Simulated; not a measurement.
# The cost of calculations on Ga27Sb27F

The system is a supercell of composition Ga27Sb27F with a charge of −1 per cell. A run at the HSE06 level (55 atoms, 1×1×1 shifted k mesh) took 45 s, on one NVIDIA H100 GPU and 2 threads of an AMD EPYC 7R13 (Zen 3). Every run below took under a minute.

Cell: 55 atoms, edges of 13.009 Å, angles of 60°, 28.31 Å³ per atom. Single points with forces, computed with an electronic-structure code. Settings: no spin polarisation. Each run used one NVIDIA H100 GPU and 2 threads of an AMD EPYC 7R13 (Zen 3).
- PBE (plane waves to 420 eV with PAW (an earlier set); 2×2×2 shifted mesh): 17 s; gap 0.58 eV, largest force 0.201 eV/Å
- r²SCAN (plane waves to 500 eV with PAW (an earlier set); 1×1×1 shifted mesh): 13 s; gap 0.87 eV, largest force 0.044 eV/Å
- HSE06 (plane waves to 420 eV with PAW (an earlier set); 1×1×1 shifted mesh): 45 s; gap 1.30 eV, largest force 0.042 eV/Å

No ratio to PBE is drawn for r²SCAN or HSE06, since the runs differ in settings. At one k point in this cell, the results of HSE06 may be off.

Times are wall-clock times, each measured once on a host shared with other jobs, which makes it rough. Other jobs may have used the GPU too. The program was a development build of December 2026, and later builds may differ in speed. Gaps lie between the cell's highest filled and lowest empty level on the k mesh. Results belong to these settings; their convergence is not shown here.
